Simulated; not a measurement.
# CH6FN2P: results and run times by method

CH6FN2P has 11 atoms, and is taken here with a charge of +1 and with spin multiplicity 2. A run at the r²SCAN0/pcseg-2 level (238 basis functions) finished in 11 s, on 4 threads of an AMD EPYC 9R45 (Zen 5). Every run below took under a minute.

Neighbour distances include: P–N 1.30 to 1.95 Å, C–F 0.95 Å, C–N 1.61 Å, N–H 0.59 to 1.19 Å. No bond of normal length joins CH4FN2P, H and H, which come within 1.36 Å. The geometry need not be a minimum. Single point with forces, run with an electronic-structure code. Settings: pcseg-2 (238 functions); unrestricted. r²SCAN0 took 11 s on 4 threads of an AMD EPYC 9R45 (Zen 5). Result: energy −591.00984 hartree.

Another geometry was used too. Neighbour distances include: P–N 1.93 to 2.04 Å, C–F 1.14 Å, C–N 1.49 Å, P–H 1.68 Å. No bond of normal length joins CH5FN2P and H, which come within 1.30 Å. The geometry need not be a minimum. Single point with forces, run with an electronic-structure code. Settings: def2-SVP (104 functions); restricted open-shell. wPBEh took 4.7 s on 4 threads of an AMD EPYC 9R45 (Zen 5). Result: energy −591.10457 hartree.

The r²SCAN0/pcseg-2 run was launched with `dft run in.yaml --threads 4 --pin off --events-out ev --progress --plain --max-ram 10444MiB`.

Each time is the wall time of a single run on a host shared with other jobs, which makes it rough. The times of the program are those of a development build of December 2026. Unless noted, its times include a search for a lower state from other starts. Results belong to these settings; their convergence is not shown here.
